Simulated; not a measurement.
# The cost of calculations on Cd3Zn5Ge8As16

The system is a periodic cell of composition Cd3Zn5Ge8As16. A run at the HSE06 level (64 atoms, 1×1×1 k mesh) needed 62 s, on one NVIDIA GB300 GPU and 8 threads of an Arm Neoverse V2. Every run below took under five minutes.

Cell: 64 atoms, space group P1, edges of 11.508, 11.523 and 11.255 Å, angles of 90°, 23.32 Å³ per atom. Single point with forces, populations and analysis of states, computed with an electronic-structure code. Settings: plane waves to 420 eV with PAW; a 1×1×1 k mesh; no spin polarisation. HSE06 took 62 s on one NVIDIA GB300 GPU and 8 threads of an Arm Neoverse V2. Result: gap 0.85 eV, largest force 0.481 eV/Å.

Starting cell: 64 atoms, space group P1, edges of 11.531, 11.531 and 11.231 Å, angles of 90°, 23.33 Å³ per atom. Relaxation of the atoms and part of the cell, computed with an electronic-structure code. Further output: populations. Settings: plane waves to 420 eV with PAW; a 1×1×1 shifted k mesh; no spin polarisation; symmetry off. PBEsol took 12 s on one NVIDIA GB300 GPU and 8 threads of an Arm Neoverse V2. Result: relaxed volume 23.32 Å³/atom, gap 0.82 eV.

The HSE06 run was launched with `dft run in.yaml --threads 8 --pin off --max-ram 118750MiB --runs-dir r --events-out ev --progress --plain --backend cuda --devices 0,`.

Times are wall-clock times, each measured once on a host shared with other jobs, which makes it rough. Other jobs may have used the GPU too. The program was a development build of December 2026, and later builds may differ in speed. Gaps are read on the k mesh, which can miss the band edges. The results hold for the settings shown, and need not be converged.
